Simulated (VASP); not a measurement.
LiPd2Tl: results and run times by method

The system is a crystal of composition LiPd2Tl. A run at the r²SCAN level (4 atoms, 12×12×12 k mesh) took 10 min in VASP, with 1 MPI rank on an Intel Xeon 6975P-C (Granite Rapids).

Cell: 4 atoms, space group I4/mmm, edges of 4.769 Å, angles of 128.4°, 128.4° and 76°, 16.20 Å³ per atom. Single points with forces and stress, run with VASP 6.6.1.

Method  Basis                          k mesh    Gap (eV)  Pressure (GPa)  Largest force (eV/Å)  Wall time  Hardware                                         Notes
PBE     PAW (Li_sv, Pd, Tl_d), 750 eV  1×7×2     none      1.0             0.228                 4.5 min    1 MPI rank, AMD EPYC 7R13 (Zen 3)                spin-polarised; symmetry off; also populations and fields on a grid
r²SCAN  PAW (Li_sv, Pd, Tl_d), 520 eV  12×12×12  none      –               0.000                 10 min     1 MPI rank, Intel Xeon 6975P-C (Granite Rapids)  no spin polarisation

No ratio is drawn from the two times, since the runs differ in hardware and settings. The time of r²SCAN includes a first step with PBE, which took 83 s.

Each step of the r²SCAN run was launched with:
    mpirun -np 1 vasp_std > vasp.out

Times are wall-clock times, each measured once on a shared host, where other jobs can slow it. The 1×7×2 mesh is coarse, and a denser one would cost more. The results hold for the settings shown, and need not be converged.
